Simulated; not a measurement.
Sr7ZrTi8O24: results and run times by method

The system is a supercell of composition Sr7ZrTi8O24 with a charge of +2 per cell. A run at the HSE06 level (40 atoms, 1×1×1 shifted k mesh) finished in 80 s, on 7 threads of an Arm Neoverse V2. Every run below took under five minutes.

Cell: 40 atoms, edges of 7.783 Å, angles of 90°, 11.79 Å³ per atom. Single point with forces, populations and analysis of states, computed with an electronic-structure code. Settings: plane waves to 420 eV with PAW; a 1×1×1 shifted k mesh; no spin polarisation; symmetry off. HSE06 took 80 s on 7 threads of an Arm Neoverse V2. Result: gap 4.23 eV, largest force 0.247 eV/Å.

Starting cell: 40 atoms, edges of 7.783 Å, angles of 90°, 11.79 Å³ per atom. Its atoms' positions may differ from those above. Relaxation of the atoms, run with an electronic-structure code. Further output: populations. Settings: plane waves to 420 eV with PAW; a 1×1×1 shifted k mesh; no spin polarisation; symmetry off. PBEsol took 36 s on 7 threads of an Arm Neoverse V2. Result: gap 2.62 eV.

The HSE06 run was launched with:
    dft run in.yaml --threads 7 --pin off --max-ram 13300MiB --runs-dir r --events-out ev --progress --plain

Times are wall-clock times, each measured once on a shared host, where other jobs can slow it. The times of the program are those of a development build of December 2026. Gaps lie between the cell's highest filled and lowest empty level on the k mesh. The 1×1×1 mesh is coarse, and a denser one would cost more. Results belong to these settings; their convergence is not shown here.
